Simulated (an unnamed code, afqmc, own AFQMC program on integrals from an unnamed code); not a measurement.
TiS at 13 levels of theory: results, times and hardware

TiS has 2 atoms, and is taken here as neutral and with spin multiplicity 1. A run at the CCSD(T)/def2-QZVPP level (163 basis functions) needed 60 s in the unnamed code, on one NVIDIA H100 GPU and 1 thread of an AMD EPYC 7R13 (Zen 3).

Neighbour distances: Ti–S 2.01 Å. Single points, run with the unnamed code.

Method   Basis                       Energy (hartree)  Correlation energy (hartree)  Wall time  Hardware                                           Notes
BLYP     def2-SVP (49 functions)     −1247.41348       –                             14 s       1 thread, Intel Xeon 6975P-C (Granite Rapids)      unrestricted
PBE      def2-SVP (49 functions)     −1246.99087       –                             11 s       1 thread, Intel Xeon 6975P-C (Granite Rapids)      unrestricted
r²SCAN   def2-SVP (49 functions)     −1247.32365       –                             20 s       1 thread, Intel Xeon 6975P-C (Granite Rapids)      unrestricted
HF       def2-SVP (49 functions)     −1245.68098       –                             4.5 s      1 thread, Intel Xeon 6975P-C (Granite Rapids)      unrestricted
B3LYP    def2-SVP (49 functions)     −1247.40652       –                             13 s       1 thread, Intel Xeon 6975P-C (Granite Rapids)      unrestricted
PBE0     def2-SVP (49 functions)     −1247.03100       –                             8.5 s      1 thread, Intel Xeon 6975P-C (Granite Rapids)      unrestricted
ωB97M-V  def2-SVP (49 functions)     −1247.29106       –                             27 s       1 thread, Intel Xeon 6975P-C (Granite Rapids)      unrestricted
B2PLYP   def2-SVP (49 functions)     −1246.98124       –                             9.5 s      1 thread, Intel Xeon 6975P-C (Granite Rapids)      14 frozen orbitals; unrestricted
MP2      def2-SVP (49 functions)     −1245.85194       −0.21844                      4.4 s      1 thread, Intel Xeon 6975P-C (Granite Rapids)      14 frozen orbitals; also forces
RPA@PBE  def2-SVP (49 functions)     −1246.01935       −0.40859                      15 s       1 thread, Intel Xeon 6975P-C (Granite Rapids)      14 frozen orbitals; unrestricted
CCSD(T)  def2-SVP (49 functions)     −1245.90771       −0.27421                      7.0 s      1 thread, Intel Xeon 6975P-C (Granite Rapids)      14 frozen orbitals
CCSD(T)  def2-QZVPP (163 functions)  −1246.27020       −0.35804                      60 s       1 × NVIDIA H100 + 1 thread, AMD EPYC 7R13 (Zen 3)  14 frozen orbitals

No ratio to PBE/def2-SVP is drawn for the higher levels, because of different hardware or settings or searches for a lower state. ⟨S²⟩ of the unrestricted determinant reaches 1.02, against 0.00 for a pure spin state. MP2/def2-SVP gives 80 % of the correlation energy of CCSD(T)/def2-SVP. The T1 diagnostic reaches 0.095, so coupled cluster is less dependable here than usual.

The geometry is the same as above. Single point, run with afqmc (an in-house AFQMC program). Settings: def2-SVP (49 functions); 10 correlated electrons; integrals made beforehand. AFQMC/HF (phaseless, with the HF trial state; statistical error 0.94 millihartree), on one NVIDIA H100 GPU and 2 threads of an AMD EPYC 7R13 (Zen 3). Result: energy −1245.91346 hartree.

Another geometry was used too. Neighbour distances: Ti–S 1.60 Å. The geometry need not be a minimum. Single points, computed with the unnamed code. Settings: def2-SVP (49 functions). Each run used 1 thread of an Intel Xeon Platinum 8175M (Skylake).

Method    Energy (hartree)  Correlation energy (hartree)  Wall time  Notes
PBE       −1246.80229       –                             29 s       unrestricted
CCSDT(Q)  −1245.71567       −0.26693                      13 s       14 frozen orbitals

No ratio is drawn from the two times, since the runs differ in settings. ⟨S²⟩ of the unrestricted determinant reaches 0.64, against 0.00 for a pure spin state.

The CCSD(T)/def2-QZVPP run was launched with:
    dft run in.yaml --threads 1 --pin off --events-out ev --progress --plain --max-ram 24576MiB --backend cuda --devices 0, --max-vram 18GiB

Times are wall-clock times, each measured once on a shared host, where other jobs can slow it. Other jobs may have used the GPU too. The unnamed code was a development build of December 2026, and later builds may differ in speed. Unless noted, its times include a search for a lower state from other starts. Results belong to these settings; their convergence is not shown here.
